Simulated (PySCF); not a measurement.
# The cost of calculations on C2ErN2S2

C2ErN2S2 has 7 atoms, and is taken here with a charge of +1 and with spin multiplicity 1. A run at the B3LYP level (125 basis functions) took 8.4 s in PySCF, on 2 threads of an Arm Neoverse V1, building on an earlier run.

Neighbour distances: Er–N 2.05 Å, Er–C 3.27 Å, C–S 1.55 Å, C–N 1.22 Å. Single points with forces, computed with PySCF 2.14.0. Settings: Er lcecp-1-SVP with ECP57, N def2-SVP, C def2-SVP, S def2-SVP (125 functions); density fitting; 11 f electrons in the core, outside the multiplicity; started from an earlier run. Hardware for each run: 2 threads of an Arm Neoverse V1.
- revPBE: 9.0 s; energy −1019.66567 hartree, HOMO–LUMO gap 2.05 eV
- B3LYP: 8.4 s; energy −1019.85332 hartree, HOMO–LUMO gap 3.11 eV

No ratio is drawn from the two times, because of a start from an earlier run.

The B3LYP run was launched with `OMP_NUM_THREADS=2 python run.py`.

Each time is the wall time of a single run on a host shared with other jobs, which makes it rough. Results belong to these settings; their convergence is not shown here.
